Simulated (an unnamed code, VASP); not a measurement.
# The cost of calculations on Ag3BiSb2

The system is a crystal of composition Ag3BiSb2. A relaxation of cell and atoms at the r²SCAN+rVV10 level (6 atoms, 6×6×6 k mesh) needed 2.1 min in the unnamed code, on 2 threads of an Arm Neoverse V2.

Starting cell: 6 atoms, space group Immm, edges of 6.247 Å, angles of 135.1°, 124.9° and 73.8°, 22.99 Å³ per atom. Relaxation of cell and atoms, run with the unnamed code. Further output: fields on a grid. Settings: plane waves to 500 eV with PAW; a 6×6×6 k mesh; no spin polarisation. r²SCAN+rVV10 took 2.1 min on 2 threads of an Arm Neoverse V2. Result: relaxed volume 23.41 Å³/atom, no gap.

The cell is the same as at the start above. Single point with forces and stress, run with VASP 6.6.1. Settings: plane waves to 500 eV with PAW (Ag, Bi_d, Sb); a 6×6×6 k mesh; no spin polarisation; PBEsol. Result: no gap, pressure −0.1 GPa.

The r²SCAN+rVV10 run was launched with `dft run input.yaml --threads 2 --pin off --max-ram 2211MiB --backend cpu --events-out ev --progress --plain --runs-dir out`.

Times are wall-clock times, each measured once on a shared host, where other jobs can slow it. The unnamed code was a development build of December 2026, and later builds may differ in speed. The results hold for the settings shown, and need not be converged.
